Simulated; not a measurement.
What PBE and CCSDT(Q) cost for CZn

CZn has 2 atoms, and is taken here as neutral and with spin multiplicity 3, which need not be its ground state. A run at the CCSDT(Q)/def2-SVP level (45 basis functions) finished in 31 s, on one NVIDIA H100 GPU and 2 threads of an AMD EPYC 7R13 (Zen 3). Every run below took under a minute.

Neighbour distances: Zn–C 1.95 Å. Single points, computed with an electronic-structure code. Settings: def2-SVP (45 functions); unrestricted.

Method    Energy (hartree)  Correlation energy (hartree)  Dipole (D)  Wall time  Hardware                                            Notes
PBE       −1816.66517       –                             –           2.5 s      1 thread, AMD EPYC 7R13 (Zen 3)
r²SCAN    −1816.95193       –                             3.03        3.1 s      1 thread, AMD EPYC 7R13 (Zen 3)                     also forces
HF        −1815.23457       –                             –           2.5 s      1 thread, AMD EPYC 7R13 (Zen 3)
B3LYP     −1817.03886       –                             –           1.7 s      1 thread, AMD EPYC 7R13 (Zen 3)
PBE0      −1816.69037       –                             3.24        1.9 s      1 thread, AMD EPYC 7R13 (Zen 3)                     also forces
ωB97X-V   −1816.79281       –                             –           4.0 s      1 thread, AMD EPYC 7R13 (Zen 3)
B2PLYP    −1816.60737       –                             –           6.5 s      1 thread, AMD EPYC 7R13 (Zen 3)                     10 frozen orbitals
RPA@PBE   −1815.71193       −0.53710                      –           4.6 s      1 thread, AMD EPYC 7R13 (Zen 3)                     10 frozen orbitals
CCSD(T)   −1815.58974       −0.35517                      –           12 s       1 thread, AMD EPYC 7R13 (Zen 3)                     10 frozen orbitals; also forces
CCSDT(Q)  −1815.59207       −0.35749                      –           31 s       1 × NVIDIA H100 + 2 threads, AMD EPYC 7R13 (Zen 3)  10 frozen orbitals

No ratio to PBE is drawn for the higher levels, because of different hardware or settings or searches for a lower state. ⟨S²⟩ of the unrestricted determinant reaches 2.83, against 2.00 for a pure spin state. CCSDT(Q) lies 2.33 millihartree below CCSD(T). The T1 diagnostic reaches 0.067, so coupled cluster is less dependable here than usual. A busy host probably lengthened the run of CCSDT(Q).

The CCSDT(Q) run was launched with:
    dft run in.yaml --threads 2 --pin off --events-out ev --progress --plain --max-ram 24576MiB --backend cuda --devices 0, --max-vram 18GiB

Each time is the wall time of a single run on a shared host, where other jobs can slow it. Other jobs may have used the GPU too. The times of the program are those of a development build of December 2026. Unless noted, its times include a search for a lower state from other starts. The results hold for the settings shown, and need not be converged.
